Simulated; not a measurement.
# Timings for GaN: PBEsol and HSE06

The system is a periodic cell of composition GaN. A run at the HSE06 level (96 atoms, 1×1×1 shifted k mesh) finished in 19 min, on 7 threads of an Arm Neoverse V2.

Cell: 96 atoms, space group P1, edges of 9.806, 11.323 and 10.651 Å, angles of 90°, 12.32 Å³ per atom. Single points with forces, populations and analysis of states, computed with an electronic-structure code. Settings: plane waves to 420 eV with PAW; a 1×1×1 shifted k mesh; no spin polarisation; symmetry off. Hardware for each run: 7 threads of an Arm Neoverse V2.

| Method | Gap (eV) | Largest force (eV/Å) | Wall time | Notes |
| --- | --- | --- | --- | --- |
| PBEsol | 2.18 | 6.510 | 86 s | also stress |
| HSE06 | 3.33 | 6.902 | 19 min |  |

No cost ratio is given, since the runs differ in settings. The gap is 1.15 eV wider with HSE06 than with PBEsol. The forces show that the atoms are well away from equilibrium.

The HSE06 run was launched with `dft run in.yaml --threads 7 --pin off --max-ram 26600MiB --runs-dir r --events-out ev --progress --plain`.

Each time is the wall time of a single run on a host shared with other jobs, which makes it rough. The times of the program are those of a development build of December 2026. Gaps are read on the k mesh, which can miss the band edges. Results belong to these settings; their convergence is not shown here.
